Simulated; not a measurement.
# Timings for C4H9BF2S: r²SCAN, CCSD(T) and more

C4H9BF2S (SMILES CC(CCS)B(F)F) has 17 atoms, and is taken here as neutral and with spin multiplicity 1. A run at the CCSD(T)/def2-SVP level (161 basis functions) needed 66 s, on 4 threads of an Arm Neoverse V1.

Neighbour distances include: C–S 1.84 Å, B–F 1.33 Å, C–C 1.53 to 1.54 Å, B–C 1.57 Å. Single points, computed with an electronic-structure code. Hardware for each run: 4 threads of an Arm Neoverse V1.
- MP2 (def2-TZVPP, 385 functions; 12 frozen orbitals): 13 s; energy −779.57411 hartree, correlation energy −1.46377 hartree
- CCSD(T) (def2-SVP, 161 functions; 12 frozen orbitals): 66 s; energy −778.78335 hartree, correlation energy −1.25813 hartree

No ratio is drawn from the two times, since the runs differ in settings.

Another geometry was used too. Neighbour distances include: C–S 1.83 Å, B–F 1.32 Å, C–C 1.52 to 1.54 Å, B–C 1.59 Å. Single point, computed with an electronic-structure code. Settings: def2-SVP (161 functions); no search from other starts. r²SCAN-D4 took 2.4 s on 4 threads of an Arm Neoverse V1. Result: energy −780.06531 hartree.

The CCSD(T)/def2-SVP run was launched with `dft run input.yaml --threads 4 --pin off --max-ram 7830MiB --events-out events.jsonl --progress --plain --runs-dir runs`.

Times are wall-clock times, each measured once on a shared host, where other jobs can slow it. The times of the program are those of a development build of December 2026. Unless noted, its times include a search for a lower state from other starts. The results hold for the settings shown, and need not be converged.
